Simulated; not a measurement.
Na8F8 at 6 levels of theory: results, times and hardware

Na8F8 has 16 atoms, and is taken here as neutral and with spin multiplicity 1. A run at the MP2/def2-SVP level (232 basis functions) finished in 9.5 s, on 4 threads of an Arm Neoverse V2, building on an earlier run. Every run below took under a minute.

Neighbour distances: Na–Na 2.96 to 3.16 Å, Na–F 2.12 to 2.27 Å. Single points, computed with an electronic-structure code. Settings: no search from other starts. Hardware for each run: 4 threads of an Arm Neoverse V2.

Method     Basis                     Energy (hartree)  Correlation energy (hartree)  HOMO–LUMO gap (eV)  Wall time  Notes
PBE-D4     def2-SVP (232 functions)  −2095.27023       –                             4.95                10 s       started from an earlier run; also forces
r²SCAN-D4  def2-SVP (232 functions)  −2096.42041       –                             5.91                24 s       started from an earlier run; also forces
HF         6-31G (176 functions)     −2091.13651       –                             13.66               3.3 s
B3LYP-D4   6-31G (176 functions)     −2097.99662       –                             6.65                10 s
PBE0-D4    def2-SVP (232 functions)  −2095.39214       –                             7.52                13 s       started from an earlier run
MP2        def2-SVP (232 functions)  −2091.84397       −1.65392                      –                   9.5 s      16 frozen orbitals; started from an earlier run

At the same numerical settings on the same kind of machine, B3LYP-D4/6-31G took about 3.1 times as long as HF/6-31G. No ratio to HF/6-31G is drawn for PBE0-D4/def2-SVP or MP2/def2-SVP, since the runs differ in settings.

The MP2/def2-SVP run was launched with:
    dft run in.yaml --threads 4 --pin off --events-out ev --progress --plain --max-ram 6963MiB

Times are wall-clock times, each measured once on a shared host, where other jobs can slow it. The times of the program are those of a development build of December 2026. The results hold for the settings shown, and need not be converged.
